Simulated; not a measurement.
# CH4Cl2OSi at 2 levels of theory: results, times and hardware

CH4Cl2OSi has 9 atoms, and is taken here with a charge of −1 and with spin multiplicity 2. A run at the RPA@HF/cc-pVTZ level (218 basis functions) took 37 s, on 4 threads of an Arm Neoverse V1. Every run below took under a minute.

Neighbour distances include: Si–Cl 2.05 Å, Si–O 1.63 Å, Si–C 1.84 Å, O–H 0.96 Å. Single point with forces, run with an electronic-structure code. Settings: STO-3G (41 functions); unrestricted. PBE0-DH (17 frozen orbitals) took 2.3 s on 4 threads of an Arm Neoverse V1. Result: energy −1310.05377 hartree.

Another geometry was used too. Neighbour distances: Si–Cl 2.56 Å, Si–O 2.03 Å, Si–C 2.30 Å, O–H 1.20 Å. No bond of normal length joins CHCl2OSi, H, H and H, which come within 1.36 Å. The geometry need not be a minimum. Single point, run with an electronic-structure code. Settings: cc-pVTZ (218 functions); restricted open-shell. RPA@HF (17 frozen orbitals) took 37 s on 4 threads of an Arm Neoverse V1. Result: energy −1324.09948 hartree, correlation energy −1.11292 hartree.

The RPA@HF/cc-pVTZ run was launched with `dft run in.yaml --threads 4 --pin off --events-out ev --progress --plain --max-ram 10444MiB`.

Times are wall-clock times, each measured once on a shared host, where other jobs can slow it. The times of the program are those of a development build of December 2026. Unless noted, its times include a search for a lower state from other starts. Results belong to these settings; their convergence is not shown here.
